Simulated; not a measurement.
# The cost of calculations on AlN2H2F

AlN2H2F (SMILES N[N-][Al+][F]) has 6 atoms, and is taken here as neutral and with spin multiplicity 1. A run at the r²SCAN-D4/def2-SVP level (70 basis functions) took 3.6 s, on 1 thread of an AMD EPYC (Zen 3).

Neighbour distances: Al–F 1.67 Å, Al–N 1.76 Å, N–N 1.35 Å, N–H 1.01 Å. Single points, run with an electronic-structure code. Hardware for each run: 1 thread of an AMD EPYC (Zen 3).

| Method | Basis | Energy (hartree) | HOMO–LUMO gap (eV) | Wall time | Notes |
| --- | --- | --- | --- | --- | --- |
| r²SCAN-D4 | def2-SVP (70 functions) | −452.57334 | 1.45 | 3.6 s | no search from other starts |
| HF | STO-3G (26 functions) | −445.57886 | – | 0.41 s |  |

No cost ratio is given, since the runs differ in settings.

The r²SCAN-D4/def2-SVP run was launched with `dft run input.yaml --threads 1 --pin off --max-ram 2610MiB --events-out events.jsonl --progress --plain --runs-dir runs`.

Each time is the wall time of a single run on a host shared with other jobs, which makes it rough. The program was a development build of December 2026, and later builds may differ in speed. Unless noted, its times include a search for a lower state from other starts. The results hold for the settings shown, and need not be converged.
